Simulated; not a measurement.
# MnCu3: results and run times by method

The system is a crystal of composition MnCu3. A relaxation of cell and atoms at the r²SCAN level (8 atoms, 12×12×10 k mesh) finished in 18 min, on 1 thread of an Intel Xeon Platinum 8488C (Sapphire Rapids).

Starting cell: 8 atoms, space group P6_3/mmc, edges of 5.196, 5.196 and 4.240 Å, angles of 90°, 90° and 120°, 12.39 Å³ per atom. Relaxations of cell and atoms, computed with an electronic-structure code. Further output: populations. Settings: spin-polarised.

| Method | Basis | k mesh | Relaxed volume (Å³/atom) | Gap (eV) | Net moment (μB) | Wall time | Hardware | Notes |
| --- | --- | --- | --- | --- | --- | --- | --- | --- |
| PBE | PAW, 420 eV | 12×12×10 | 12.56 | none | 7.76 | 32 min | 1 thread, Intel Xeon at 2.5 GHz (Skylake/Cascade Lake) |  |
| PBEsol | PAW, 420 eV | 12×12×8 | 11.86 | none | 7.57 | 8.8 min | 2 threads, Arm Neoverse V2 | also fields on a grid |
| r²SCAN | PAW, 500 eV | 12×12×10 | 12.33 | none | 8.39 | 18 min | 1 thread, Intel Xeon Platinum 8488C (Sapphire Rapids) | also fields on a grid |

No ratio to PBE is drawn for r²SCAN, since the runs differ in hardware and settings.

The r²SCAN run was launched with `dft run input.yaml --threads 1 --pin off --max-ram 3072MiB --backend cpu --events-out ev --progress --plain --runs-dir out`.

Each time is the wall time of a single run on a host shared with other jobs, which makes it rough. The program was a development build of December 2026, and later builds may differ in speed. With spin, its times can include a search for a lower state. Some runs may not have reached the lowest state. Results belong to these settings; their convergence is not shown here.
